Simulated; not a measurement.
CHLiSi: results and run times by method

CHLiSi has 4 atoms, and is taken here as neutral and with spin multiplicity 1. A run at the CCSD(T)/def2-TZVPP level (106 basis functions) finished in 2.4 s, on 2 threads of an Arm Neoverse V2.

Neighbour distances: Si–C 1.66 Å, Li–Si 2.98 Å, Li–C 1.89 Å, Si–H 1.50 Å. Single points, run with an electronic-structure code. Settings: def2-TZVPP (106 functions). Hardware for each run: 2 threads of an Arm Neoverse V2.

Method     Energy (hartree)  Correlation energy (hartree)  HOMO–LUMO gap (eV)  Wall time  Notes
PBE-D4     −335.37774        –                             –                   0.55 s
r²SCAN-D4  −335.53782        –                             –                   1.4 s
B3LYP-D4   −335.62576        –                             –                   0.75 s
PBE0-D4    −335.39898        –                             4.07                0.70 s
ωB97M-V    −335.54555        –                             –                   3.0 s
CCSD(T)    −335.05063        −0.36472                      –                   2.4 s      6 frozen orbitals

At the same numerical settings on the same kind of machine, ωB97M-V took about 2.1 times as long as r²SCAN-D4, and CCSD(T) about 1.6 times. No ratio to r²SCAN-D4 is drawn for B3LYP-D4 or PBE0-D4, because of a very short run.

The CCSD(T) run was launched with:
    dft run in.yaml --threads 2 --pin off --events-out ev --progress --plain --max-ram 4352MiB

Each time is the wall time of a single run on a shared host, where other jobs can slow it. The program was a development build of December 2026, and later builds may differ in speed. Unless noted, its times include a search for a lower state from other starts. Results belong to these settings; their convergence is not shown here.
